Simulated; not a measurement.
What PBE and PBE0 cost for Ga7P8H26

Ga7P8H26 has 41 atoms, and is taken here as neutral and with spin multiplicity 2. A run at the PBE0-D4/def2-SVP level (498 basis functions) finished in 23 s, on one NVIDIA H100 GPU and 2 threads of an AMD EPYC 7R13 (Zen 3). Every run below took under a minute.

Neighbour distances: Ga–P 2.35 to 2.45 Å, Ga–H 1.55 to 1.56 Å, P–H 1.42 Å. Single points, run with an electronic-structure code. Settings: def2-SVP (498 functions); unrestricted; no search from other starts; density fitting. Hardware for each run: one NVIDIA H100 GPU and 2 threads of an AMD EPYC 7R13 (Zen 3).

Method   Energy (hartree)  Wall time  Notes
PBE-D4   −16214.70339      9.0 s      started from an earlier run
HF       −16201.25804      13 s       started from an earlier run
PBE0-D4  −16215.25974      23 s

No ratio to PBE-D4 is drawn for PBE0-D4, since the runs differ in settings.

The PBE0-D4 run was launched with:
    dft run in.yaml --threads 2 --pin off --events-out ev --progress --plain --max-ram 32768MiB --backend cuda --devices 0, --max-vram 18GiB

Times are wall-clock times, each measured once on a shared host, where other jobs can slow it. Other jobs may have used the GPU too. The program was a development build of December 2026, and later builds may differ in speed. The results hold for the settings shown, and need not be converged.
